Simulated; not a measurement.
# The cost of calculations on Al49O72

The system is a supercell of composition Al49O72 with a charge of +3 per cell. A run at the HSE06 level (121 atoms, 1×1×1 shifted k mesh) finished in 9.7 min, on 7 threads of an Arm Neoverse V2. Every run below took under ten minutes.

Cell: 121 atoms, edges of 9.548, 9.548 and 13.014 Å, angles of 90°, 90° and 120°, 8.49 Å³ per atom. Single points with forces, populations and analysis of states, computed with an electronic-structure code. Settings: no spin polarisation.
- PBE (plane waves to 420 eV with PAW; 1×1×1 shifted mesh; symmetry off): 8.7 s on one NVIDIA H100 GPU and 4 threads of an AMD EPYC 7R13 (Zen 3); gap 6.92 eV, largest force 0.064 eV/Å
- PBEsol (plane waves to 420 eV with PAW; 1×1×1 mesh): 3.9 s on one NVIDIA H100 GPU and 4 threads of an AMD EPYC 7R13 (Zen 3); gap 5.83 eV, largest force 0.027 eV/Å
- r²SCAN (plane waves to 500 eV with PAW; 1×1×1 shifted mesh; symmetry off): 10 s on one NVIDIA H100 GPU and 4 threads of an AMD EPYC 7R13 (Zen 3); gap 7.81 eV, largest force 0.158 eV/Å
- HSE06 (plane waves to 420 eV with PAW; 1×1×1 shifted mesh; symmetry off): 9.7 min on 7 threads of an Arm Neoverse V2; gap 8.83 eV, largest force 0.185 eV/Å
- HSE06 (plane waves to 420 eV with PAW; 1×1×1 mesh): 43 s on one NVIDIA H100 GPU and 4 threads of an AMD EPYC 7R13 (Zen 3); gap 7.81 eV, largest force 0.203 eV/Å

No ratio to PBE is drawn for r²SCAN, HSE06 (CPU) or HSE06 (GPU), since the runs differ in hardware or settings. The gap is 1.91 eV wider with HSE06 (CPU) than with PBE.

The HSE06 (CPU) run was launched with `dft run in.yaml --threads 7 --pin off --max-ram 26600MiB --runs-dir r --events-out ev --progress --plain`.

Each time is the wall time of a single run on a shared host, where other jobs can slow it. Other jobs may have used the GPU too. The times of the program are those of a development build of December 2026. Gaps lie between the cell's highest filled and lowest empty level on the k mesh. The 1×1×1 mesh is coarse, and a denser one would cost more. Results belong to these settings; their convergence is not shown here.
